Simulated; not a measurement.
# Timings for GaB3As4: PBE, HSE06 and more

The system is a crystal of composition GaB3As4. A run at the HSE06 level (8 atoms, 4×4×4 k mesh) needed 7.5 min, on 4 threads of an Intel Xeon at 2.5 GHz (Skylake/Cascade Lake). Every run below took under ten minutes.

Cell: 8 atoms, space group Amm2, edges of 3.531, 6.183 and 6.183 Å, angles of 70.3°, 90° and 90°, 15.89 Å³ per atom. Single points with forces, stress and bands on a path, computed with an electronic-structure code. Settings: no spin polarisation. Each run used 4 threads of an Intel Xeon at 2.5 GHz (Skylake/Cascade Lake).
- PBE (plane waves to 420 eV with PAW; 8×4×4 mesh; also fields on a grid): 30 s; gap 0.36 eV, pressure 2.3 GPa, largest force 0.246 eV/Å
- r²SCAN (plane waves to 500 eV with PAW; 8×4×4 mesh): 28 s; gap 0.61 eV, pressure 0.0 GPa, largest force 0.007 eV/Å
- HSE06 (plane waves to 420 eV with PAW; 4×4×4 mesh): 7.5 min; gap 1.05 eV, pressure −0.4 GPa, largest force 0.172 eV/Å
- PBE0 (plane waves to 420 eV with PAW; 4×4×4 mesh): 7.2 min; gap 1.72 eV, pressure −0.5 GPa, largest force 0.160 eV/Å

No ratio to PBE is drawn for r²SCAN, HSE06 or PBE0, since the runs differ in settings.

Starting cell: 8 atoms, space group Amm2, edges of 3.554, 6.228 and 6.228 Å, angles of 70.3°, 90° and 90°, 16.22 Å³ per atom. Relaxation of cell and atoms, computed with an electronic-structure code. Settings: plane waves to 500 eV with PAW; a 6×4×4 k mesh; no spin polarisation. r²SCAN took 1.9 min on 4 threads of an Intel Xeon at 2.5 GHz (Skylake/Cascade Lake). Result: relaxed volume 15.89 Å³/atom, gap 0.61 eV.

The HSE06 run was launched with `dft run input.yaml --threads 4 --pin off --max-ram 6451MiB --backend cpu --events-out ev --progress --plain --runs-dir out`.

Each time is the wall time of a single run on a shared host, where other jobs can slow it. The times of the program are those of a development build of December 2026. Gaps are read on the k mesh, which can miss the band edges. The results hold for the settings shown, and need not be converged.
